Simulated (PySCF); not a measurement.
# Timings for YbH4S4: PBE, B3LYP and more

YbH4S4 has 9 atoms, and is taken here with a charge of −1 and with spin multiplicity 1. A run at the B3LYP level (125 basis functions) took 10 s in PySCF, on 2 threads of an Arm Neoverse V1, building on an earlier run. Every run below took under a minute.

Neighbour distances: Yb–S 2.62 Å, S–H 1.36 Å. Single points with forces, run with PySCF 2.14.0. Settings: Yb lcecp-1-SVP with ECP59, S def2-SVP, H def2-SVP (125 functions); density fitting; 13 f electrons in the core, outside the multiplicity; started from an earlier run. Hardware for each run: 2 threads of an Arm Neoverse V1.
- BP86: 9.9 s; energy −1634.61502 hartree, HOMO–LUMO gap 4.46 eV
- PBE: 10 s; energy −1633.69657 hartree, HOMO–LUMO gap 4.36 eV
- M06-L: 14 s; energy −1634.41915 hartree, HOMO–LUMO gap 5.06 eV
- B3LYP: 10 s; energy −1634.47775 hartree, HOMO–LUMO gap 5.72 eV

No ratio to PBE is drawn for M06-L or B3LYP, because of a start from an earlier run.

The B3LYP run was launched with `OMP_NUM_THREADS=2 python run.py`.

Times are wall-clock times, each measured once on a shared host, where other jobs can slow it. Results belong to these settings; their convergence is not shown here.
